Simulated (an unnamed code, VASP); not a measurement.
# How long does r²SCAN take for Ti14W?

The system is a slab of composition Ti14W. A relaxation of the atoms at the r²SCAN level (15 atoms, 9×9×1 k mesh) needed 2.6 min in the unnamed code, on 4 threads of an Intel Xeon Platinum 8559C (Emerald Rapids).

Starting cell: 15 atoms, edges of 5.078, 5.078 and 21.301 Å, angles of 90°, 90° and 120°. Relaxation of the atoms, computed with the unnamed code. Further output: fields on a grid. Settings: plane waves to 500 eV with PAW (an earlier set); a 9×9×1 k mesh; no spin polarisation. r²SCAN took 2.6 min on 4 threads of an Intel Xeon Platinum 8559C (Emerald Rapids). Result: no gap.

Another structure of this composition, at the start: 15 atoms, edges of 5.085, 5.085 and 21.314 Å, angles of 90°, 90° and 120°. Relaxation of the atoms, run with VASP 6.6.1. Settings: plane waves to 450 eV with PAW (Ti_sv, W_sv); a 9×9×1 k mesh; no spin polarisation; PBE. Result: no gap.

The r²SCAN run was launched with `dft run input.yaml --threads 4 --pin off --max-ram 10240MiB --backend cpu --events-out ev --progress --plain --runs-dir out`.

Each time is the wall time of a single run on a host shared with other jobs, which makes it rough. The unnamed code was a development build of December 2026, and later builds may differ in speed. Results belong to these settings; their convergence is not shown here.
